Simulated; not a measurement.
# The cost of calculations on C4H5NSi

C4H5NSi (SMILES N#CC#CC[SiH3]) has 11 atoms, and is taken here as neutral and with spin multiplicity 1. A run at the CCSD(T)/def2-SVP level (113 basis functions) needed 31 s, on 2 threads of an AMD EPYC (Zen 3).

Neighbour distances include: Si–C 1.91 Å, C–N 1.17 Å, C–C 1.22 to 1.44 Å, Si–H 1.49 Å. Single points, computed with an electronic-structure code. Each one ran with 2 threads of an AMD EPYC (Zen 3).
- MP2 (def2-TZVPP, 267 functions; 10 frozen orbitals): 24 s; energy −498.70992 hartree, correlation energy −0.93415 hartree
- CCSD(T) (def2-SVP, 113 functions; 10 frozen orbitals): 31 s; energy −498.28247 hartree, correlation energy −0.84486 hartree

No ratio is drawn from the two times, since the runs differ in settings.

Another geometry was used too. Neighbour distances include: Si–C 1.92 Å, C–N 1.15 Å, C–C 1.21 to 1.43 Å, Si–H 1.46 Å. Single point, computed with an electronic-structure code. Settings: def2-SVP (113 functions); no search from other starts. r²SCAN-D4 took 4.2 s on 2 threads of an AMD EPYC (Zen 3). Result: energy −499.18978 hartree, HOMO–LUMO gap 5.26 eV.

The CCSD(T)/def2-SVP run was launched with `dft run input.yaml --threads 2 --pin off --max-ram 5220MiB --events-out events.jsonl --progress --plain --runs-dir runs`.

Times are wall-clock times, each measured once on a shared host, where other jobs can slow it. The times of the program are those of a development build of December 2026. Unless noted, its times include a search for a lower state from other starts. The results hold for the settings shown, and need not be converged.
